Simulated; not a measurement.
# The cost of calculations on GeSi3NH11

GeSi3NH11 (SMILES N[SiH]([GeH3])[SiH2][SiH3]) has 16 atoms, and is taken here as neutral and with spin multiplicity 1. A run at the CCSD(T)/def2-SVP level (155 basis functions) took 60 s, on 2 threads of an Intel Xeon at 2.7 GHz. Every run below took under five minutes.

Neighbour distances include: Ge–Si 2.40 Å, Si–Si 2.36 Å, Si–N 1.75 Å, Ge–H 1.54 to 1.55 Å. Single points, computed with an electronic-structure code. Each run used 2 threads of an Intel Xeon at 2.7 GHz.
- MP2 (def2-TZVPP, 359 functions; 25 frozen orbitals): 35 s; energy −3003.95515 hartree, correlation energy −0.86050 hartree
- CCSD(T) (def2-SVP, 155 functions; 25 frozen orbitals): 60 s; energy −3003.26675 hartree, correlation energy −0.81399 hartree

No ratio is drawn from the two times, since the runs differ in settings.

Another geometry was used too. Neighbour distances include: Ge–Si 2.34 Å, Si–Si 2.32 Å, Si–N 1.73 Å, Ge–H 1.50 to 1.51 Å. Single point, run with an electronic-structure code. Settings: def2-SVP (155 functions); no search from other starts. r²SCAN-D4 took 5.4 s on 2 threads of an Intel Xeon at 2.7 GHz. Result: energy −3006.16053 hartree, HOMO–LUMO gap 5.10 eV.

The CCSD(T)/def2-SVP run was launched with `dft run input.yaml --threads 2 --pin off --max-ram 5220MiB --events-out events.jsonl --progress --plain --runs-dir runs`.

Each time is the wall time of a single run on a host shared with other jobs, which makes it rough. The program was a development build of December 2026, and later builds may differ in speed. Unless noted, its times include a search for a lower state from other starts. The results hold for the settings shown, and need not be converged.
